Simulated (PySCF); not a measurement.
# How long does PBE0 take for NaBF3?

NaBF3 has 5 atoms, and is taken here with a charge of +1 and with spin multiplicity 1. A run at the PBE0-D3(BJ)/def2-TZVP level (156 basis functions) needed 2.7 s in PySCF, on 1 thread of an Arm Neoverse V1. Every run below took under ten seconds.

Neighbour distances: Na–F 2.19 Å, B–F 1.29 to 1.36 Å. Single points, computed with PySCF 2.14.0 (with in-house routines). Settings: def2-TZVP (156 functions); density fitting. Hardware for each run: 1 thread of an Arm Neoverse V1.

| Method | Energy (hartree) | HOMO–LUMO gap (eV) | Wall time |
| --- | --- | --- | --- |
| OPBE | −486.57565 | 7.56 | 6.8 s |
| r²SCAN-D3(BJ) | −486.64470 | 9.32 | 8.6 s |
| BHandHLYP | −486.68872 | 13.04 | 2.6 s |
| CAM-B3LYP-D3(BJ) | −486.72174 | 12.60 | 3.4 s |
| PBE0-D3(BJ) | −486.38829 | 10.66 | 2.7 s |

On like hardware and at like settings, CAM-B3LYP-D3(BJ) took about 0.50 times as long as OPBE. A ratio under one can come from fewer iterations or a quieter host. No ratio to OPBE is drawn for r²SCAN-D3(BJ), BHandHLYP or PBE0-D3(BJ), because of different settings or a very short run.

Each time is the wall time of a single run on a host shared with other jobs, which makes it rough. Results belong to these settings; their convergence is not shown here.
